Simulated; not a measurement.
What r²SCAN and PBE0 cost for LiSiN

LiSiN (SMILES [Li][N]=[Si]) has 3 atoms, and is taken here as neutral and with spin multiplicity 3, which need not be its ground state. A run at the PBE0/def2-TZVPD level (97 basis functions) took 6.6 s, on 1 thread of an AMD EPYC 9R45 (Zen 5). Every run below took under ten seconds.

Neighbour distances: Si–N 1.62 Å, Li–N 1.81 Å. Single points, computed with an electronic-structure code. Settings: unrestricted. Each one ran with 1 thread of an AMD EPYC 9R45 (Zen 5).

Method     Basis                    Energy (hartree)  Wall time  Notes
r²SCAN-D4  def2-SVP (41 functions)  −351.44066        1.0 s      no search from other starts
HF         STO-3G (19 functions)    −346.60933        0.26 s

No cost ratio is given, since the runs differ in settings. ⟨S²⟩ of the unrestricted determinant reaches 2.46, against 2.00 for a pure spin state.

Another geometry was used too. Neighbour distances: Si–N 1.57 Å, Li–N 1.74 Å. Single point, computed with an electronic-structure code. Settings: def2-TZVPD (97 functions); unrestricted. PBE0 took 6.6 s on 1 thread of an AMD EPYC 9R45 (Zen 5). Result: energy −351.46064 hartree.

The PBE0/def2-TZVPD run was launched with:
    dft run input.yaml --threads 1 --pin off --max-ram 2610MiB --events-out events.jsonl --progress --plain --runs-dir runs

Each time is the wall time of a single run on a host shared with other jobs, which makes it rough. The times of the program are those of a development build of December 2026. Unless noted, its times include a search for a lower state from other starts. The results hold for the settings shown, and need not be converged.
